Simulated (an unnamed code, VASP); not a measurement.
# How long does HSE06 take for SrTiP2O8?

The system is a periodic cell of composition SrTiP2O8. A run at the HSE06 level (24 atoms, 2×2×2 k mesh) finished in 4.3 min in the unnamed code, on 6 threads of an Arm Neoverse V1.

Cell: 24 atoms, space group C2/c, edges of 8.654, 8.654 and 8.150 Å, angles of 115.4°, 115.4° and 34.9°, 13.00 Å³ per atom. Single points with forces, stress, DOS, Bader charges, populations and fields on a grid, run with the unnamed code. Settings: no spin polarisation. Each one ran with 6 threads of an Arm Neoverse V1.

| Method | Basis | k mesh | Gap (eV) | Pressure (GPa) | Largest force (eV/Å) | Wall time | Notes |
| --- | --- | --- | --- | --- | --- | --- | --- |
| r²SCAN | PAW (an earlier set), 500 eV | 4×4×4 | 3.24 | 0.0 | 0.035 | 2.1 min | also bands on a path |
| HSE06 | PAW (an earlier set), 420 eV | 2×2×2 | 4.55 | −0.9 | 0.274 | 4.3 min | also bands on a path |
| PBE0 | PAW (an earlier set), 420 eV | 2×2×2 | 5.33 | −1.1 | 0.286 | 2.1 min |  |

No ratio to r²SCAN is drawn for HSE06 or PBE0, since the runs differ in settings.

Starting cell: 24 atoms, space group C2/c, edges of 8.628, 8.628 and 8.119 Å, angles of 115.1°, 115.1° and 34.9°, 12.90 Å³ per atom. Relaxation of cell and atoms, computed with the unnamed code. Settings: plane waves to 500 eV with PAW (an earlier set); a 2×2×2 k mesh; no spin polarisation. r²SCAN took 80 s on 6 threads of an Arm Neoverse V1. Result: relaxed volume 13.00 Å³/atom, gap 3.22 eV.

Another cell: 24 atoms, space group C2/c, edges of 8.737, 8.737 and 8.224 Å, angles of 115.2°, 115.2° and 34.9°, 13.39 Å³ per atom. Single point with forces, stress and field gradients, run with VASP 6.6.1. Settings: plane waves to 520 eV with PAW (O, P, Sr_sv, Ti_sv); a 5×5×3 k mesh; no spin polarisation; PBE. Result: gap 2.71 eV, pressure 0.0 GPa, largest force 0.174 eV/Å.

A busy host probably lengthened the run of PBE.

The HSE06 run was launched with `dft run input.yaml --threads 6 --pin off --max-ram 14336MiB --backend cpu --events-out ev --progress --plain --runs-dir out`.

Times are wall-clock times, each measured once on a shared host, where other jobs can slow it. The times of the unnamed code are those of a development build of December 2026. Gaps are read on the k mesh, which can miss the band edges. Results belong to these settings; their convergence is not shown here.
